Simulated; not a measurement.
# How long does CCSD(T) take for C2H4AlB?

C2H4AlB has 8 atoms, and is taken here as neutral and with spin multiplicity 1. A run at the CCSD(T)/def2-TZVPP level (191 basis functions) finished in 38 s, on 2 threads of an Arm Neoverse V2.

Neighbour distances include: Al–C 2.01 to 2.15 Å, Al–B 2.44 Å, C–C 1.31 Å, B–C 1.39 Å. Single points, run with an electronic-structure code. Settings: def2-TZVPP (191 functions). Each one ran with 2 threads of an Arm Neoverse V2.

| Method | Energy (hartree) | Correlation energy (hartree) | HOMO–LUMO gap (eV) | Wall time | Notes |
| --- | --- | --- | --- | --- | --- |
| PBE-D4 | −345.54974 | – | – | 1.9 s |  |
| r²SCAN-D4 | −345.74148 | – | – | 4.5 s |  |
| B3LYP-D4 | −345.87526 | – | – | 2.4 s |  |
| PBE0-D4 | −345.58375 | – | 3.90 | 2.6 s |  |
| ωB97M-V | −345.76421 | – | – | 8.5 s |  |
| CCSD(T) | −345.14766 | −0.54433 | – | 38 s | 8 frozen orbitals |

On like hardware and at like settings, r²SCAN-D4 took about 2.3 times as long as PBE-D4, ωB97M-V about 4.5 times and CCSD(T) about 20 times.

The CCSD(T) run was launched with `dft run in.yaml --threads 2 --pin off --events-out ev --progress --plain --max-ram 4352MiB`.

Times are wall-clock times, each measured once on a host shared with other jobs, which makes it rough. The program was a development build of December 2026, and later builds may differ in speed. Unless noted, its times include a search for a lower state from other starts. Results belong to these settings; their convergence is not shown here.
